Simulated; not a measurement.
# The cost of calculations on SnF2

The system is a crystal of composition SnF2. A run at the r²SCAN level (6 atoms, 6×6×6 k mesh) needed 8.7 s, on 1 thread of an Intel Xeon 6975P-C (Granite Rapids), building on an earlier run.

Cell: 6 atoms, space group R-3m, edges of 7.658 Å, angles of 32°, 18.63 Å³ per atom. Single points, computed with an electronic-structure code. Settings: a 6×6×6 k mesh; no spin polarisation.
- PBE (plane waves to 420 eV with PAW; also forces and stress): 2.6 s on 4 threads of an Intel Xeon Platinum 8259CL (Cascade Lake); gap 3.40 eV, pressure 0.0 GPa
- r²SCAN (plane waves to 500 eV with PAW; started from an earlier run; also analysis of states): 8.7 s on 1 thread of an Intel Xeon 6975P-C (Granite Rapids); gap 3.66 eV

No cost ratio is given, since the runs differ in hardware and settings.

Starting cell: 3 atoms, space group Fm-3m, edges of 4.102 Å, angles of 60°, 16.26 Å³ per atom. Relaxation of cell and atoms, run with an electronic-structure code. Further output: fields on a grid. Settings: plane waves to 500 eV with PAW; an 8×8×8 k mesh; no spin polarisation. r²SCAN+rVV10 took 23 s on 2 threads of an Arm Neoverse V1. Result: relaxed volume 16.24 Å³/atom, gap 3.55 eV.

The r²SCAN run was launched with `dft run input.yaml --threads 1 --pin off --max-ram 2560MiB --backend cpu --events-out ev --progress --plain --runs-dir out`.

Times are wall-clock times, each measured once on a host shared with other jobs, which makes it rough. The times of the program are those of a development build of December 2026. Gaps are read on the k mesh, which can miss the band edges. The results hold for the settings shown, and need not be converged.
